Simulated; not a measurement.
# What HF and r²SCAN cost for CH6AsB

CH6AsB (SMILES B[AsH2+][CH2]) has 9 atoms, and is taken here with a charge of +1 and with spin multiplicity 2. A run at the r²SCAN-D4/def2-SVP level (90 basis functions) finished in 2.4 s, on 2 threads of an Intel Xeon Platinum 8259CL (Cascade Lake). Every run below took under ten seconds.

Neighbour distances include: C–As 1.88 Å, B–As 2.00 Å, As–H 1.47 Å, C–H 1.08 Å. Single points, computed with an electronic-structure code. Settings: unrestricted. Hardware for each run: 2 threads of an Intel Xeon Platinum 8259CL (Cascade Lake).

| Method | Basis | Energy (hartree) | Wall time | Notes |
| --- | --- | --- | --- | --- |
| r²SCAN-D4 | def2-SVP (90 functions) | −2301.67721 | 2.4 s | no search from other starts |
| HF | STO-3G (34 functions) | −2274.30957 | 0.26 s |  |

No cost ratio is given, since the runs differ in settings.

The r²SCAN-D4/def2-SVP run was launched with `dft run input.yaml --threads 2 --pin off --max-ram 4350MiB --events-out events.jsonl --progress --plain --runs-dir runs`.

Times are wall-clock times, each measured once on a host shared with other jobs, which makes it rough. The program was a development build of December 2026, and later builds may differ in speed. Unless noted, its times include a search for a lower state from other starts. The results hold for the settings shown, and need not be converged.
